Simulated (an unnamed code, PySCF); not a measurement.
# How long does CCSD(T) take for C4H6N2Si?

C4H6N2Si (SMILES C[Si](C)(C#N)C#N) has 13 atoms, and is taken here as neutral and with spin multiplicity 1. A run at the CCSD(T)/def2-SVP level (132 basis functions) took 9.9 s in the unnamed code, on 2 threads of an Intel Xeon 6975P-C (Granite Rapids).

Neighbour distances: Si–C 1.86 Å, C–N 1.16 Å, C–H 1.10 Å. Single points, run with the unnamed code. Hardware for each run: 2 threads of an Intel Xeon 6975P-C (Granite Rapids).

| Method | Basis | Energy (hartree) | Correlation energy (hartree) | Wall time | Notes |
| --- | --- | --- | --- | --- | --- |
| MP2 | def2-TZVPP (312 functions) | −554.08568 | −1.13914 | 7.8 s | 11 frozen orbitals |
| CCSD(T) | def2-SVP (132 functions) | −553.55452 | −1.01897 | 9.9 s | 11 frozen orbitals |

No cost ratio is given, since the runs differ in settings.

Neighbour distances: Si–C 1.86 Å, C–N 1.16 Å, C–H 1.10 Å. NMR calculation, run with PySCF 2.14.0 (with in-house routines). Settings: pcSseg-1 (156 functions); density fitting; ωB97X-D. Result: mean C shielding 122.6 ppm, mean H shielding 30.80 ppm, HOMO–LUMO gap 12.24 eV.

Another geometry was used too. Neighbour distances: Si–C 1.87 to 1.90 Å, C–N 1.14 Å, C–H 1.09 Å. Single point, run with the unnamed code. Settings: def2-SVP (132 functions); no search from other starts. r²SCAN-D4 took 1.4 s on 2 threads of an Intel Xeon 6975P-C (Granite Rapids). Result: energy −554.56667 hartree, HOMO–LUMO gap 6.88 eV.

The CCSD(T)/def2-SVP run was launched with `dft run input.yaml --threads 2 --pin off --max-ram 5220MiB --events-out events.jsonl --progress --plain --runs-dir runs`.

Each time is the wall time of a single run on a host shared with other jobs, which makes it rough. The times of the unnamed code are those of a development build of December 2026. Unless noted, its times include a search for a lower state from other starts. Results belong to these settings; their convergence is not shown here.
